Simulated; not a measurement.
# How long does CCSDT(Q) take for CHGeP?

CHGeP has 4 atoms, and is taken here with a charge of +1 and with spin multiplicity 2. A run at the CCSDT(Q)/cc-pVDZ level (64 basis functions) took 5.1 min, on 1 thread of an Arm Neoverse N1. Every run below took under ten minutes.

Neighbour distances: Ge–C 1.83 Å, C–P 1.57 Å, Ge–H 1.54 Å. Single points, computed with an electronic-structure code. Settings: cc-pVDZ (64 functions). Each run used 1 thread of an Arm Neoverse N1.

| Method | Energy (hartree) | Correlation energy (hartree) | Wall time | Notes |
| --- | --- | --- | --- | --- |
| PBE | −2456.11587 | – | 4.3 s | unrestricted |
| r²SCAN | −2456.57015 | – | 13 s | unrestricted; also forces |
| HF | −2454.16643 | – | 13 s | unrestricted |
| B3LYP | −2456.69727 | – | 6.5 s | unrestricted |
| PBE0 | −2456.19094 | – | 8.5 s | unrestricted; also forces |
| r²SCAN0 | −2456.53702 | – | 19 s | unrestricted |
| B2PLYP | −2456.05279 | – | 12 s | 20 frozen orbitals; unrestricted |
| MP2 | −2454.45455 | −0.29723 | 17 s | 20 frozen orbitals; restricted open-shell; also forces |
| RPA@PBE | −2454.62243 | −0.50475 | 9.0 s | 20 frozen orbitals; unrestricted |
| CCSD(T) | −2454.49597 | −0.33864 | 33 s | 20 frozen orbitals; restricted open-shell; also forces |
| CCSDT(Q) | −2454.49929 | −0.33285 | 5.1 min | 20 frozen orbitals; unrestricted |

No ratio to PBE is drawn for the higher levels, because of different settings or searches for a lower state. ⟨S²⟩ of the unrestricted determinant reaches 1.18, against 0.75 for a pure spin state. MP2 gives 88 % of the correlation energy of CCSD(T). The T1 diagnostic reaches 0.074, so coupled cluster is less dependable here than usual.

The CCSDT(Q) run was launched with `dft run in.yaml --threads 1 --pin off --events-out ev --progress --plain --max-ram 2393MiB`.

Each time is the wall time of a single run on a shared host, where other jobs can slow it. The program was a development build of December 2026, and later builds may differ in speed. Unless noted, its times include a search for a lower state from other starts. Results belong to these settings; their convergence is not shown here.
